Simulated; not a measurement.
# How long does r²SCAN take for Si2NH4O?

Si2NH4O has 8 atoms, and is taken here as neutral and with spin multiplicity 2. A run at the r²SCAN-D4/def2-SVP level (84 basis functions) took 6.6 s, on 2 threads of an Arm Neoverse V1. Every run below took under ten seconds.

Neighbour distances: Si–Si 2.53 Å, Si–O 1.68 Å, Si–N 1.74 Å, Si–H 1.45 Å. Single points, computed with an electronic-structure code. Settings: unrestricted. Hardware for each run: 2 threads of an Arm Neoverse V1.

| Method | Basis | Energy (hartree) | Wall time | Notes |
| --- | --- | --- | --- | --- |
| r²SCAN-D4 | def2-SVP (84 functions) | −710.95635 | 6.6 s | no search from other starts |
| HF | STO-3G (32 functions) | −701.11456 | 0.29 s |  |

No cost ratio is given, since the runs differ in settings.

The r²SCAN-D4/def2-SVP run was launched with `dft run input.yaml --threads 2 --pin off --max-ram 4350MiB --events-out events.jsonl --progress --plain --runs-dir runs`.

Each time is the wall time of a single run on a host shared with other jobs, which makes it rough. The times of the program are those of a development build of December 2026. Unless noted, its times include a search for a lower state from other starts. The results hold for the settings shown, and need not be converged.
